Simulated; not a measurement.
# How long does CCSDT(Q) take for GaB?

GaB has 2 atoms, and is taken here as neutral and with spin multiplicity 3, which need not be its ground state. A run at the CCSDT(Q)/aug-cc-pVDZ level (59 basis functions) took 49 s, on 1 thread of an AMD EPYC 7B13 (Zen 3). Every run below took under a minute.

No bond of normal length joins B and Ga, which come within 2.77 Å. Single points, run with an electronic-structure code. Settings: aug-cc-pVDZ (59 functions); unrestricted. Each run used 1 thread of an AMD EPYC 7B13 (Zen 3).

| Method | Energy (hartree) | Correlation energy (hartree) | Wall time | Notes |
| --- | --- | --- | --- | --- |
| PBE | −1949.15588 | – | 6.0 s |  |
| revPBE | −1949.35023 | – | 6.0 s |  |
| r²SCAN | −1949.45126 | – | 15 s |  |
| HF | −1947.74759 | – | 3.7 s |  |
| B3LYP | −1949.54384 | – | 3.2 s |  |
| PBE0 | −1949.19358 | – | 3.2 s |  |
| ωB97M-V | −1949.36891 | – | 9.5 s |  |
| B2PLYP | −1949.04098 | – | 4.0 s | 15 frozen orbitals |
| MP2 | −1947.82857 | −0.08098 | 6.5 s | 15 frozen orbitals |
| RPA@PBE | −1947.93761 | −0.21847 | 8.5 s | 15 frozen orbitals |
| CCSD(T) | −1947.87048 | −0.12289 | 26 s | 15 frozen orbitals |
| CCSDT | −1947.87285 | −0.12526 | 16 s | 15 frozen orbitals |
| CCSDT(Q) | −1947.87324 | −0.12565 | 49 s | 15 frozen orbitals |

No ratio to PBE is drawn for the higher levels, because of different settings or searches for a lower state. CCSDT(Q) lies 2.76 millihartree below CCSD(T). The T1 diagnostic reaches 0.081, so coupled cluster is less dependable here than usual.

The CCSDT(Q) run was launched with `dft run in.yaml --threads 1 --pin off --events-out ev --progress --plain --max-ram 2393MiB`.

Times are wall-clock times, each measured once on a host shared with other jobs, which makes it rough. The program was a development build of December 2026, and later builds may differ in speed. Unless noted, its times include a search for a lower state from other starts. Results belong to these settings; their convergence is not shown here.
